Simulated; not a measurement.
# The cost of calculations on C6H3FS

C6H3FS (SMILES C#Cc1ccsc1F) has 11 atoms, and is taken here as neutral and with spin multiplicity 1. A run at the CCSD(T)/def2-SVP level (131 basis functions) took 20 s, on 4 threads of an Arm Neoverse V2. Every run below took under a minute.

Neighbour distances: C–S 1.74 Å, C–F 1.32 Å, C–C 1.21 to 1.44 Å, C–H 1.07 to 1.09 Å. Single points, computed with an electronic-structure code. Each run used 4 threads of an Arm Neoverse V2.

| Method | Basis | Energy (hartree) | Correlation energy (hartree) | Wall time | Notes |
| --- | --- | --- | --- | --- | --- |
| MP2 | def2-TZVPP (301 functions) | −727.30166 | −1.34071 | 7.8 s | 12 frozen orbitals |
| CCSD(T) | def2-SVP (131 functions) | −726.59903 | −1.15990 | 20 s | 12 frozen orbitals |

No cost ratio is given, since the runs differ in settings.

Another geometry was used too. Neighbour distances: C–S 1.73 Å, C–F 1.33 Å, C–C 1.20 to 1.43 Å, C–H 1.05 to 1.07 Å. Single point, computed with an electronic-structure code. Settings: def2-SVP (131 functions); no search from other starts. r²SCAN-D4 took 1.7 s on 4 threads of an Arm Neoverse V2. Result: energy −727.80730 hartree.

The CCSD(T)/def2-SVP run was launched with `dft run input.yaml --threads 4 --pin off --max-ram 7830MiB --events-out events.jsonl --progress --plain --runs-dir runs`.

Each time is the wall time of a single run on a shared host, where other jobs can slow it. The program was a development build of December 2026, and later builds may differ in speed. Unless noted, its times include a search for a lower state from other starts. The results hold for the settings shown, and need not be converged.
